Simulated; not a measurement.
C3H8AlN: results and run times by method

C3H8AlN (SMILES CC=C[NH][AlH2]) has 13 atoms, and is taken here as neutral and with spin multiplicity 1. A run at the CCSD(T)/def2-TZVPP level (278 basis functions) needed 3.9 min, on 4 threads of an Arm Neoverse V1. Every run below took under five minutes.

Neighbour distances include: Al–N 1.78 Å, C–N 1.39 Å, C–C 1.34 to 1.50 Å, Al–H 1.58 Å. Single points, run with an electronic-structure code. Each one ran with 4 threads of an Arm Neoverse V1.

Method     Basis                       Energy (hartree)  Correlation energy (hartree)  HOMO–LUMO gap (eV)  Dipole (D)  Wall time  Notes
PBE-D4     def2-TZVPP (278 functions)  −416.02610        –                             3.11                0.67        3.4 s      also forces
r²SCAN-D4  def2-TZVPP (278 functions)  −416.25890        –                             3.55                0.65        6.5 s      also forces
B3LYP-D4   def2-TZVPP (278 functions)  −416.44036        –                             4.46                0.59        6.5 s      also forces
PBE0-D4    def2-TZVPP (278 functions)  −416.06928        –                             4.85                –           3.6 s
ωB97X-V    def2-TZVPP (278 functions)  −416.29750        –                             8.91                –           10 s
B2PLYP     def2-TZVPP (278 functions)  −416.11822        –                             –                   –           8.0 s      9 frozen orbitals
MP2        def2-QZVPP (538 functions)  −415.56937        −0.84640                      –                   –           44 s       9 frozen orbitals
CCSD(T)    def2-TZVPP (278 functions)  −415.58283        −0.87535                      –                   –           3.9 min    9 frozen orbitals

On like hardware and at like settings, r²SCAN-D4/def2-TZVPP took about 1.9 times as long as PBE-D4/def2-TZVPP, and B3LYP-D4/def2-TZVPP about 1.9 times. No ratio to PBE-D4/def2-TZVPP is drawn for the other higher levels, since the runs differ in settings.

The CCSD(T)/def2-TZVPP run was launched with:
    dft run in.yaml --threads 4 --pin off --events-out ev --progress --plain --max-ram 10444MiB

Times are wall-clock times, each measured once on a host shared with other jobs, which makes it rough. The times of the program are those of a development build of December 2026. Unless noted, its times include a search for a lower state from other starts. Results belong to these settings; their convergence is not shown here.
